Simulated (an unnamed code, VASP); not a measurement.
# Timings for Sr7Zr8O23: PBEsol and r²SCAN

The system is a supercell of composition Sr7Zr8O23. A run at the r²SCAN level (38 atoms, 1×1×1 shifted k mesh) took 4.0 s in the unnamed code, on one NVIDIA GB300 GPU and 8 threads of an Arm Neoverse V2.

Cell: 38 atoms, edges of 8.260 Å, angles of 90°, 14.83 Å³ per atom. Single point with forces, populations and analysis of states, run with the unnamed code. Settings: plane waves to 500 eV with PAW; a 1×1×1 shifted k mesh; no spin polarisation; symmetry off. r²SCAN took 4.0 s on one NVIDIA GB300 GPU and 8 threads of an Arm Neoverse V2. Result: gap 3.87 eV, largest force 0.111 eV/Å.

Starting cell: 38 atoms, edges of 8.260 Å, angles of 90°, 14.83 Å³ per atom. Its atoms' positions may differ from those above. Relaxation of the atoms, run with VASP 6.6.1. Settings: plane waves to 520 eV with PAW (O, Sr_sv, Zr_sv); a 1×1×1 shifted k mesh; no spin polarisation; symmetry off. PBEsol result: gap 3.44 eV.

The r²SCAN run was launched with `dft run in.yaml --threads 8 --pin off --max-ram 118750MiB --runs-dir r --events-out ev --progress --plain --backend cuda --devices 0,`.

Each time is the wall time of a single run on a shared host, where other jobs can slow it. Other jobs may have used the GPU too. The times of the unnamed code are those of a development build of December 2026. Gaps lie between the cell's highest filled and lowest empty level on the k mesh. The 1×1×1 mesh is coarse, and a denser one would cost more. Results belong to these settings; their convergence is not shown here.
